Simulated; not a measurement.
# How long does CCSD(T) take for C2H4NSi?

C2H4NSi has 8 atoms, and is taken here with a charge of +1 and with spin multiplicity 1. A run at the CCSD(T)/def2-TZVPP level (191 basis functions) needed 57 s, on 2 threads of an Arm Neoverse V1.

Neighbour distances include: Si–N 1.84 Å, Si–C 1.68 Å, C–N 1.28 Å, N–H 1.02 Å. Single points, run with an electronic-structure code. Settings: def2-TZVPP (191 functions). Hardware for each run: 2 threads of an Arm Neoverse V1.
- PBE-D4: 2.3 s; energy −422.19274 hartree
- r²SCAN-D4: 4.8 s; energy −422.39249 hartree
- B3LYP-D4: 3.1 s; energy −422.53353 hartree
- PBE0-D4: 3.0 s; energy −422.21469 hartree, HOMO–LUMO gap 2.94 eV
- ωB97M-V: 13 s; energy −422.42272 hartree
- CCSD(T) (8 frozen orbitals): 57 s; energy −421.78217 hartree, correlation energy −0.67133 hartree

On like hardware and at like settings, r²SCAN-D4 took about 2.1 times as long as PBE-D4, ωB97M-V about 5.5 times and CCSD(T) about 25 times. The T1 diagnostic reaches 0.057, so coupled cluster is less dependable here than usual.

The CCSD(T) run was launched with `dft run in.yaml --threads 2 --pin off --events-out ev --progress --plain --max-ram 4352MiB`.

Each time is the wall time of a single run on a host shared with other jobs, which makes it rough. The times of the program are those of a development build of December 2026. Unless noted, its times include a search for a lower state from other starts. Results belong to these settings; their convergence is not shown here.
